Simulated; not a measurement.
# The cost of calculations on C4H5BrSeSi

C4H5BrSeSi (SMILES [SiH3]c1c[se]c(Br)c1) has 12 atoms, and is taken here as neutral and with spin multiplicity 1. A run at the CCSD(T)/def2-SVP level (163 basis functions) finished in 2.7 min, on 2 threads of an Intel Xeon at 2.5 GHz (Skylake/Cascade Lake). Every run below took under five minutes.

Neighbour distances include: C–Br 1.86 Å, C–Se 1.85 to 1.86 Å, Si–C 1.87 Å, C–C 1.37 to 1.44 Å. Single points, run with an electronic-structure code. Each run used 2 threads of an Intel Xeon at 2.5 GHz (Skylake/Cascade Lake).
- MP2 (def2-TZVPP, 332 functions; 27 frozen orbitals): 58 s; energy −5416.91559 hartree, correlation energy −1.31194 hartree
- CCSD(T) (def2-SVP, 163 functions; 27 frozen orbitals): 2.7 min; energy −5415.88517 hartree, correlation energy −1.16913 hartree

No cost ratio is given, since the runs differ in settings.

Another geometry was used too. Neighbour distances include: C–Br 1.89 Å, C–Se 1.86 to 1.87 Å, Si–C 1.88 Å, C–C 1.36 to 1.42 Å. Single point, run with an electronic-structure code. Settings: def2-SVP (163 functions); no search from other starts. r²SCAN-D4 took 10 s on 2 threads of an Intel Xeon at 2.5 GHz (Skylake/Cascade Lake). Result: energy −5419.67137 hartree, HOMO–LUMO gap 4.18 eV.

The CCSD(T)/def2-SVP run was launched with `dft run input.yaml --threads 2 --pin off --max-ram 5220MiB --events-out events.jsonl --progress --plain --runs-dir runs`.

Times are wall-clock times, each measured once on a shared host, where other jobs can slow it. The times of the program are those of a development build of December 2026. Unless noted, its times include a search for a lower state from other starts. Results belong to these settings; their convergence is not shown here.
